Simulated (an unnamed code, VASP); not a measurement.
# What PBE and r²SCAN cost for ScZr4Cu

The system is a crystal of composition ScZr4Cu. A run at the r²SCAN level (6 atoms, 12×12×2 k mesh) took 29 min in VASP, with 1 MPI rank on an AMD EPYC (Zen 5).

Starting cell: 6 atoms, space group P-3m1, edges of 3.243, 3.243 and 14.471 Å, angles of 90°, 90° and 120°, 21.97 Å³ per atom. Relaxation of cell and atoms, run with the unnamed code. Settings: plane waves to 420 eV with PAW; a 12×12×2 k mesh; no spin polarisation; PBE. Result: relaxed volume 21.93 Å³/atom, no gap.

Another cell: 6 atoms, space group P-3m1, edges of 3.226, 3.226 and 14.593 Å, angles of 90°, 90° and 120°, 21.93 Å³ per atom. Single point with forces and stress, run with VASP 6.6.1. Settings: plane waves to 660 eV with PAW (Cu, Sc_sv, Zr_sv); a 12×12×2 k mesh; no spin polarisation. r²SCAN took 29 min with 1 MPI rank on an AMD EPYC (Zen 5). Result: no gap, pressure 0.2 GPa, largest force 0.147 eV/Å.

The time of r²SCAN includes a first step with PBE, which took 7.8 min.

Each step of the r²SCAN run was launched with `mpirun -np 1 vasp_std > vasp.out`.

Each time is the wall time of a single run on a host shared with other jobs, which makes it rough. The results hold for the settings shown, and need not be converged.
